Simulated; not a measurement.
How long does CCSD(T) take for CH8BGeN?

CH8BGeN (SMILES BC[NH][GeH3]) has 12 atoms, and is taken here as neutral and with spin multiplicity 1. A run at the CCSD(T)/def2-TZVPP level (253 basis functions) finished in 3.1 min, on 4 threads of an Arm Neoverse V2. Every run below took under five minutes.

Neighbour distances include: Ge–N 1.84 Å, C–N 1.40 Å, B–C 1.50 Å, Ge–H 1.53 to 1.55 Å. Single points, run with an electronic-structure code. Hardware for each run: 4 threads of an Arm Neoverse V2.

Method     Basis                       Energy (hartree)  Correlation energy (hartree)  HOMO–LUMO gap (eV)  Dipole (D)  Wall time  Notes
BLYP-D4    def2-TZVPP (253 functions)  −2199.53356       –                             4.63                –           2.2 s
revPBE-D4  def2-TZVPP (253 functions)  −2199.35341       –                             4.67                –           2.1 s
B97M-V     def2-TZVPP (253 functions)  −2199.14629       –                             5.25                –           9.5 s
r²SCAN-D4  def2-TZVPP (253 functions)  −2199.44430       –                             5.21                1.64        5.5 s      also forces
HSE06-D4   def2-TZVPP (253 functions)  −2199.11041       –                             6.00                –           3.3 s
LC-ωPBE    def2-TZVPP (253 functions)  −2199.18001       –                             11.57               –           2.7 s
PBE0-D4    def2-TZVPP (253 functions)  −2199.11828       –                             6.77                –           3.1 s
PBE-QIDH   def2-TZVPP (253 functions)  −2198.76796       –                             –                   –           6.0 s      12 frozen orbitals
MP2        def2-QZVPP (500 functions)  −2198.13515       −1.05658                      –                   –           26 s       12 frozen orbitals
RPA@PBE    def2-TZVPP (253 functions)  −2198.24722       −1.27931                      –                   –           6.0 s      12 frozen orbitals
CCSD(T)    def2-TZVPP (253 functions)  −2197.86237       −0.83231                      –                   –           3.1 min    12 frozen orbitals

On like hardware and at like settings, PBE-QIDH/def2-TZVPP took about 2.8 times as long as BLYP-D4/def2-TZVPP, RPA@PBE/def2-TZVPP about 2.8 times and CCSD(T)/def2-TZVPP about 86 times. No ratio to BLYP-D4/def2-TZVPP is drawn for r²SCAN-D4/def2-TZVPP or MP2/def2-QZVPP, since the runs differ in settings.

The CCSD(T)/def2-TZVPP run was launched with:
    dft run in.yaml --threads 4 --pin off --events-out ev --progress --plain --max-ram 10444MiB

Times are wall-clock times, each measured once on a host shared with other jobs, which makes it rough. The times of the program are those of a development build of December 2026. Unless noted, its times include a search for a lower state from other starts. The results hold for the settings shown, and need not be converged.
